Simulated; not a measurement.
# CHS: results and run times by method

CHS has 3 atoms, and is taken here with a charge of +1 and with spin multiplicity 3, which need not be its ground state. A run at the CCSD(T)/def2-QZVPP level (157 basis functions) took 21 s, on 4 threads of an Arm Neoverse V1. Every run below took under a minute.

Neighbour distances: C–S 1.64 Å, S–H 1.37 Å. Single points, run with an electronic-structure code.

| Method | Basis | Energy (hartree) | Correlation energy (hartree) | Wall time | Hardware | Notes |
| --- | --- | --- | --- | --- | --- | --- |
| LDA | 6-31G (24 functions) | −434.52043 | – | 0.36 s | 1 thread, AMD EPYC 7R13 (Zen 3) | unrestricted |
| PBE | 6-31G (24 functions) | −436.05626 | – | 0.63 s | 1 thread, AMD EPYC 7R13 (Zen 3) | unrestricted |
| r²SCAN | 6-31G (24 functions) | −436.23084 | – | 0.85 s | 1 thread, AMD EPYC 7R13 (Zen 3) | unrestricted |
| HF | 6-31G (24 functions) | −435.41941 | – | 0.21 s | 1 thread, AMD EPYC 7R13 (Zen 3) | unrestricted |
| B3LYP | 6-31G (24 functions) | −436.28823 | – | 0.51 s | 1 thread, AMD EPYC 7R13 (Zen 3) | unrestricted |
| PBE0 | 6-31G (24 functions) | −436.08388 | – | 0.42 s | 1 thread, AMD EPYC 7R13 (Zen 3) | unrestricted |
| ωB97M-V | 6-31G (24 functions) | −436.22762 | – | 2.1 s | 1 thread, AMD EPYC 7R13 (Zen 3) | unrestricted |
| B2PLYP | 6-31G (24 functions) | −436.05953 | – | 0.48 s | 1 thread, AMD EPYC 7R13 (Zen 3) | 6 frozen orbitals; unrestricted |
| RPA@PBE | 6-31G (24 functions) | −435.59870 | −0.21075 | 0.87 s | 1 thread, AMD EPYC 7R13 (Zen 3) | 6 frozen orbitals; unrestricted |
| CCSD(T) | 6-31G (24 functions) | −435.54303 | −0.12362 | 1.1 s | 1 thread, AMD EPYC 7R13 (Zen 3) | 6 frozen orbitals; unrestricted |
| CCSD(T) | def2-QZVPP (157 functions) | −435.85564 | −0.30117 | 21 s | 4 threads, Arm Neoverse V1 | 6 frozen orbitals; unrestricted |
| CCSDT(Q) | 6-31G (24 functions) | −435.54520 | −0.12578 | 3.8 s | 1 thread, AMD EPYC 7R13 (Zen 3) | 6 frozen orbitals; unrestricted |
| CCSDTQ | 6-31G (24 functions) | −435.54510 | −0.12568 | 44 s | 1 × NVIDIA H100 + 2 threads, AMD EPYC 7R13 (Zen 3) | 6 frozen orbitals; unrestricted |
| full CI | 6-31G (24 functions) | −435.54511 | – | 18 s | 1 × NVIDIA H100 + 2 threads, AMD EPYC 7R13 (Zen 3) | 6 frozen orbitals; restricted open-shell |

No ratio to PBE/6-31G is drawn for the higher levels, because of different hardware or settings or searches for a lower state. ⟨S²⟩ of the unrestricted determinant reaches 2.47, against 2.00 for a pure spin state. CCSDTQ/6-31G lies 2.07 millihartree below CCSD(T)/6-31G. The T1 diagnostic reaches 0.068, so coupled cluster is less dependable here than usual.

The CCSD(T)/def2-QZVPP run was launched with `dft run in.yaml --threads 4 --pin off --events-out ev --progress --plain --max-ram 9574MiB`.

Times are wall-clock times, each measured once on a shared host, where other jobs can slow it. Other jobs may have used the GPU too. The program was a development build of December 2026, and later builds may differ in speed. Unless noted, its times include a search for a lower state from other starts. The results hold for the settings shown, and need not be converged.
